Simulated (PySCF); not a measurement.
# C6H5ClO: results and run times by method

C6H5ClO (SMILES C=C1C=CC(Cl)=C1O) has 13 atoms, and is taken here as neutral and with spin multiplicity 1. A run at the PBE0/def2-SVP level (141 basis functions) needed 6.5 s in PySCF, on 1 thread of an Arm Neoverse V2. Every run below took under a minute.

Neighbour distances include: C–Cl 1.73 Å, C–O 1.35 Å, C–C 1.33 to 1.47 Å, O–H 0.97 Å. Single point, computed with PySCF 2.14.0 (with in-house routines). Settings: def2-SVP (141 functions); density fitting; continuum solvent, benzene. PBE0 took 6.5 s on 1 thread of an Arm Neoverse V2. Result: energy −766.14693 hartree, HOMO–LUMO gap 3.92 eV, dipole 1.13 D.

The geometry is the same as above. NMR calculation, computed with PySCF 2.14.0 (with in-house routines). Settings: pcSseg-1 (168 functions); density fitting; continuum solvent, benzene. KT3 took 13 s on 1 thread of an Arm Neoverse V2. Result: mean C shielding 61.3 ppm, mean H shielding 25.99 ppm, HOMO–LUMO gap 2.09 eV.

Each time is the wall time of a single run on a shared host, where other jobs can slow it. Results belong to these settings; their convergence is not shown here.
